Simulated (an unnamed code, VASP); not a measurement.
# The cost of calculations on Cs3KH4

The system is a crystal of composition Cs3KH4. A relaxation of cell and atoms at the r²SCAN+rVV10 level (8 atoms, 6×6×6 k mesh) needed 6.0 min in the unnamed code, on 4 threads of an Arm Neoverse V1.

Starting cell: 8 atoms, space group I-42m, edges of 8.052 Å, angles of 130.5°, 130.5° and 72.5°, 36.83 Å³ per atom. Relaxation of cell and atoms, run with the unnamed code. Settings: plane waves to 500 eV with PAW; a 6×6×6 k mesh; no spin polarisation. r²SCAN+rVV10 took 6.0 min on 4 threads of an Arm Neoverse V1. Result: relaxed volume 30.60 Å³/atom, gap 2.75 eV.

The cell is the same as at the start above. Single point with forces and stress, computed with VASP 6.6.1. Settings: plane waves to 500 eV with PAW (Cs_sv, H, K_sv); a 6×6×6 k mesh; no spin polarisation; PBEsol. Result: gap 2.69 eV, pressure 0.0 GPa.

A busy host probably lengthened the run of PBEsol.

The r²SCAN+rVV10 run was launched with `dft run input.yaml --threads 4 --pin off --max-ram 4608MiB --backend cpu --events-out ev --progress --plain --runs-dir out`.

Each time is the wall time of a single run on a host shared with other jobs, which makes it rough. The unnamed code was a development build of December 2026, and later builds may differ in speed. Gaps are read on the k mesh, which can miss the band edges. Results belong to these settings; their convergence is not shown here.
